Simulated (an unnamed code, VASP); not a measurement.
# MgSi23HO48: results and run times by method

The system is a supercell of composition MgSi23HO48 with a charge of −1 per cell. A run at the HSE06 level (73 atoms, 1×1×1 k mesh) needed 1.7 min in the unnamed code, on 8 threads of an Intel Xeon at 2.5 GHz (Skylake/Cascade Lake), building on an earlier run.

Cell: 73 atoms, edges of 10.042, 10.042 and 11.019 Å, angles of 90°, 90° and 120°, 13.18 Å³ per atom. Single points with forces, computed with the unnamed code. Settings: a 1×1×1 k mesh; no spin polarisation. Hardware for each run: 8 threads of an Intel Xeon at 2.5 GHz (Skylake/Cascade Lake).

| Method | Basis | Gap (eV) | Largest force (eV/Å) | Wall time | Notes |
| --- | --- | --- | --- | --- | --- |
| PBE | PAW (an earlier set), 420 eV | 4.43 | 0.034 | 6.9 s | started from an earlier run |
| r²SCAN | PAW (an earlier set), 500 eV | 5.02 | 0.440 | 18 s |  |
| HSE06 | PAW (an earlier set), 420 eV | 6.18 | 0.585 | 1.7 min | started from an earlier run; also populations and analysis of states |

No ratio to PBE is drawn for r²SCAN or HSE06, since the runs differ in settings. From PBE to HSE06 the gap goes from 4.43 to 6.18 eV.

The cell is the same as above. Single points with forces and stress, run with VASP 6.6.1. Settings: a 1×1×1 k mesh; no spin polarisation.

| Method | Basis | Largest force (eV/Å) | Hardware | Notes |
| --- | --- | --- | --- | --- |
| r²SCAN | PAW (H, Mg, O, Si), 580 eV | 0.347 | 1 MPI rank, AMD EPYC (Zen 5) |  |
| HSE06 | PAW (H, Mg, O, Si), 520 eV | 0.508 | 1 × NVIDIA H100 + 4 MPI ranks, AMD EPYC 7R13 (Zen 3) | PRECFOCK = Fast; also fields on a grid |

The HSE06 (unnamed code) run was launched with `dft run input.yaml --threads 8 --pin off --max-ram 19783MiB --backend cpu --events-out ev --progress --plain --runs-dir out`.

Each time is the wall time of a single run on a host shared with other jobs, which makes it rough. The times of the unnamed code are those of a development build of December 2026. Gaps lie between the cell's highest filled and lowest empty level on the k mesh. The 1×1×1 mesh is coarse, and a denser one would cost more. The results hold for the settings shown, and need not be converged.
